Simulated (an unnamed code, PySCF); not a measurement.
# What PBE and CCSD(T) cost for CCl

CCl has 2 atoms, and is taken here with a charge of +1 and with spin multiplicity 1. A run at the CCSD(T)/def2-QZVPP level (127 basis functions) finished in 3.5 s in the unnamed code, on 1 thread of an AMD EPYC 9B14.

Neighbour distances: C–Cl 1.64 Å. Single points, computed with the unnamed code.

| Method | Basis | Energy (hartree) | Correlation energy (hartree) | Wall time | Hardware | Notes |
| --- | --- | --- | --- | --- | --- | --- |
| BLYP | def2-QZVPP (127 functions) | −497.84851 | – | 1.1 s | 1 thread, AMD EPYC 9B14 | unrestricted |
| PBE | def2-QZVPP (127 functions) | −497.61346 | – | 1.2 s | 1 thread, AMD EPYC 9B14 | unrestricted |
| B97M-V | def2-QZVPP (127 functions) | −497.72580 | – | 3.2 s | 1 thread, AMD EPYC 9B14 | unrestricted |
| r²SCAN | def2-QZVPP (127 functions) | −497.78630 | – | 2.5 s | 1 thread, AMD EPYC 9B14 | unrestricted |
| HF | def2-QZVPP (127 functions) | −496.93294 | – | 3.3 s | 1 thread, AMD EPYC 9B14 | unrestricted |
| B3LYP | def2-QZVPP (127 functions) | −497.85730 | – | 1.5 s | 1 thread, AMD EPYC 9B14 | unrestricted |
| PBE0 | def2-QZVPP (127 functions) | −497.63833 | – | 1.6 s | 1 thread, AMD EPYC 9B14 | unrestricted |
| ωB97M-V | def2-QZVPP (127 functions) | −497.81226 | – | 3.6 s | 1 thread, AMD EPYC 9B14 | unrestricted |
| B2PLYP | def2-QZVPP (127 functions) | −497.69181 | – | 4.2 s | 1 thread, AMD EPYC 9B14 | 6 frozen orbitals; unrestricted |
| MP2 | def2-SVPD (47 functions) | −496.95063 | −0.24000 | 0.63 s | 1 thread, Arm Neoverse V1 | 6 frozen orbitals; unrestricted |
| RPA@PBE | 6-31G (22 functions) | −497.02413 | −0.24699 | 0.87 s | 1 thread, Arm Neoverse V1 | 6 frozen orbitals; unrestricted |
| SC-NEVPT2(2,2) | def2-SVP (32 functions) | −496.93435 | – | 0.54 s | 1 thread, Arm Neoverse V1 | frozen core; also forces |
| CCSD(T) | def2-QZVPP (127 functions) | −497.30369 | −0.37092 | 3.5 s | 1 thread, AMD EPYC 9B14 | 6 frozen orbitals |
| CCSDT(Q) | 6-31G (22 functions) | −496.96176 | −0.15939 | 0.78 s | 1 thread, Arm Neoverse V1 | 6 frozen orbitals |
| CCSDTQ | 6-31G (22 functions) | −496.96171 | −0.15934 | 6.0 s | 1 thread, Arm Neoverse V1 | 6 frozen orbitals |
| full CI | 6-31G (22 functions) | −496.96138 | – | 26 s | 1 thread, Arm Neoverse V1 | 6 frozen orbitals |

On like hardware and at like settings, full CI/6-31G took about 4.3 times as long as CCSDTQ/6-31G.

Another geometry was used too. Neighbour distances: C–Cl 1.54 Å. Single points, run with PySCF 2.14.0. Settings: def2-TZVPP (73 functions); density fitting. Hardware for each run: 1 thread of an AMD EPYC (Zen 3).

| Method | Energy (hartree) | Correlation energy (hartree) | HOMO–LUMO gap (eV) | Notes |
| --- | --- | --- | --- | --- |
| PBE-D4 | −497.60247 | – | 4.04 |  |
| r²SCAN-D4 | −497.77787 | – | 4.64 |  |
| ωB97M-V | −497.80738 | – | 11.78 |  |
| PBE-QIDH | −497.53847 | – | – | 6 frozen orbitals |
| CCSD(T) | −497.27402 | −0.34343 | – | 6 frozen orbitals |

The CCSD(T)/def2-QZVPP run was launched with `dft run in.yaml --threads 1 --pin off --events-out ev --progress --plain --max-ram 2393MiB`.

Each time is the wall time of a single run on a host shared with other jobs, which makes it rough. The times of the unnamed code are those of a development build of December 2026. Unless noted, its times include a search for a lower state from other starts. The results hold for the settings shown, and need not be converged.
